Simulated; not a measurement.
# What PBE and CCSD(T) cost for C2H8AlBO

C2H8AlBO (SMILES CO[B](C)[AlH2]) has 13 atoms, and is taken here as neutral and with spin multiplicity 1. A run at the CCSD(T)/def2-TZVPP level (278 basis functions) took 3.3 min, on 4 threads of an Arm Neoverse V1. Every run below took under five minutes.

Neighbour distances include: Al–B 2.17 Å, C–O 1.40 Å, B–O 1.35 Å, B–C 1.57 Å. Single points, computed with an electronic-structure code. Hardware for each run: 4 threads of an Arm Neoverse V1.

| Method | Basis | Energy (hartree) | Correlation energy (hartree) | HOMO–LUMO gap (eV) | Dipole (D) | Wall time | Notes |
| --- | --- | --- | --- | --- | --- | --- | --- |
| PBE-D4 | def2-TZVPP (278 functions) | −423.23867 | – | 3.22 | 1.40 | 3.0 s | also forces |
| r²SCAN-D4 | def2-TZVPP (278 functions) | −423.47657 | – | 3.73 | 1.35 | 5.5 s | also forces |
| PBE0-D4 | def2-TZVPP (278 functions) | −423.28393 | – | 5.14 | – | 3.3 s |  |
| ωB97M-V | def2-TZVPP (278 functions) | −423.50246 | – | 8.88 | 1.33 | 14 s | also forces |
| ωB97X-V | def2-TZVPP (278 functions) | −423.51829 | – | 9.36 | – | 9.0 s |  |
| B2PLYP | def2-TZVPP (278 functions) | −423.33881 | – | – | – | 6.5 s | 9 frozen orbitals |
| MP2 | def2-QZVPP (538 functions) | −422.78141 | −0.82017 | – | – | 31 s | 9 frozen orbitals |
| CCSD(T) | def2-TZVPP (278 functions) | −422.79668 | −0.85122 | – | – | 3.3 min | 9 frozen orbitals |

At the same numerical settings on the same kind of machine, r²SCAN-D4/def2-TZVPP took about 1.8 times as long as PBE-D4/def2-TZVPP, and ωB97M-V/def2-TZVPP about 4.7 times. No ratio to PBE-D4/def2-TZVPP is drawn for the other higher levels, since the runs differ in settings.

The CCSD(T)/def2-TZVPP run was launched with `dft run in.yaml --threads 4 --pin off --events-out ev --progress --plain --max-ram 10444MiB`.

Each time is the wall time of a single run on a shared host, where other jobs can slow it. The program was a development build of December 2026, and later builds may differ in speed. Unless noted, its times include a search for a lower state from other starts. The results hold for the settings shown, and need not be converged.
